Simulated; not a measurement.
Timings for CH3AlSSi: PBE, CCSD(T) and more

CH3AlSSi has 7 atoms, and is taken here as neutral and with spin multiplicity 1. A run at the CCSD(T)/def2-TZVPP level (199 basis functions) took 49 s, on 2 threads of an Arm Neoverse V2. Every run below took under a minute.

Neighbour distances: Si–C 1.67 Å, Al–C 2.04 Å, S–H 1.34 Å, C–H 1.09 Å. No bond of normal length joins H2S and CHAlSi, which come within 3.01 Å. Single points, computed with an electronic-structure code. Settings: def2-TZVPP (199 functions). Hardware for each run: 2 threads of an Arm Neoverse V2.

Method     Energy (hartree)  Correlation energy (hartree)  HOMO–LUMO gap (eV)  Wall time  Notes
PBE-D4     −969.47723        –                             –                   2.4 s
r²SCAN-D4  −969.86345        –                             –                   6.0 s
B3LYP-D4   −970.05299        –                             –                   3.3 s
PBE0-D4    −969.55388        –                             3.44                3.9 s
ωB97M-V    −969.90393        –                             –                   12 s
CCSD(T)    −968.53295        −0.59104                      –                   49 s       16 frozen orbitals

With matching settings and hardware, r²SCAN-D4 took about 2.5 times as long as PBE-D4, ωB97M-V about 4.8 times and CCSD(T) about 20 times.

The CCSD(T) run was launched with:
    dft run in.yaml --threads 2 --pin off --events-out ev --progress --plain --max-ram 4352MiB

Each time is the wall time of a single run on a host shared with other jobs, which makes it rough. The times of the program are those of a development build of December 2026. Unless noted, its times include a search for a lower state from other starts. The results hold for the settings shown, and need not be converged.
